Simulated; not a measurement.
# Timings for CH8Si2Sn: HF and r²SCAN

CH8Si2Sn (SMILES [SiH3]C[SiH]=[SnH2]) has 12 atoms, and is taken here as neutral and with spin multiplicity 1. A run at the r²SCAN-D4/def2-SVP level (116 basis functions) needed 1.2 s, on 2 threads of an Intel Xeon 6975P-C (Granite Rapids). Every run below took under ten seconds.

Neighbour distances include: Sn–Si 2.56 Å, Si–C 1.90 to 1.91 Å, Sn–H 1.79 to 1.82 Å, Si–H 1.46 to 1.48 Å. Single points, computed with an electronic-structure code. Hardware for each run: 2 threads of an Intel Xeon 6975P-C (Granite Rapids).
- r²SCAN-D4 (def2-SVP, 116 functions; no search from other starts; core potential): 1.2 s; energy −835.91654 hartree
- HF (STO-3G, 58 functions): 0.38 s; energy −6576.47166 hartree

No ratio is drawn from the two times, since the runs differ in settings.

The r²SCAN-D4/def2-SVP run was launched with `dft run input.yaml --threads 2 --pin off --max-ram 4350MiB --events-out events.jsonl --progress --plain --runs-dir runs`.

Each time is the wall time of a single run on a shared host, where other jobs can slow it. The program was a development build of December 2026, and later builds may differ in speed. Unless noted, its times include a search for a lower state from other starts. Results belong to these settings; their convergence is not shown here.
